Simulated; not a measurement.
# What r²SCAN and CCSD(T) cost for SiSO

SiSO (SMILES O1[Si-]=[S+]1) has 3 atoms, and is taken here as neutral and with spin multiplicity 1. A run at the CCSD(T)/def2-TZVPP level (115 basis functions) finished in 19 s, on 1 thread of an AMD EPYC (Zen 3). Every run below took under a minute.

Neighbour distances: Si–S 2.09 Å, S–O 1.79 Å, Si–O 1.65 Å. Single points, computed with an electronic-structure code. Each one ran with 1 thread of an AMD EPYC (Zen 3).
- PBE0 (def2-TZVPD, 129 functions; also forces): 9.3 s; energy −762.60392 hartree, HOMO–LUMO gap 4.41 eV, dipole 2.12 D
- CCSD(T) (def2-TZVPP, 115 functions; 11 frozen orbitals): 19 s; energy −761.89733 hartree, correlation energy −0.54616 hartree

No ratio is drawn from the two times, since the runs differ in settings.

Another geometry was used too. Neighbour distances: Si–S 2.16 Å, S–O 1.80 Å, Si–O 1.62 Å. Single point, computed with an electronic-structure code. Settings: def2-SVP (50 functions); no search from other starts. r²SCAN-D4 took 3.0 s on 1 thread of an AMD EPYC (Zen 3). Result: energy −762.50773 hartree.

A busy host probably lengthened the run of r²SCAN-D4.

The CCSD(T)/def2-TZVPP run was launched with `dft run input.yaml --threads 1 --pin off --max-ram 2610MiB --events-out events.jsonl --progress --plain --runs-dir runs`.

Each time is the wall time of a single run on a host shared with other jobs, which makes it rough. The times of the program are those of a development build of December 2026. Unless noted, its times include a search for a lower state from other starts. The results hold for the settings shown, and need not be converged.
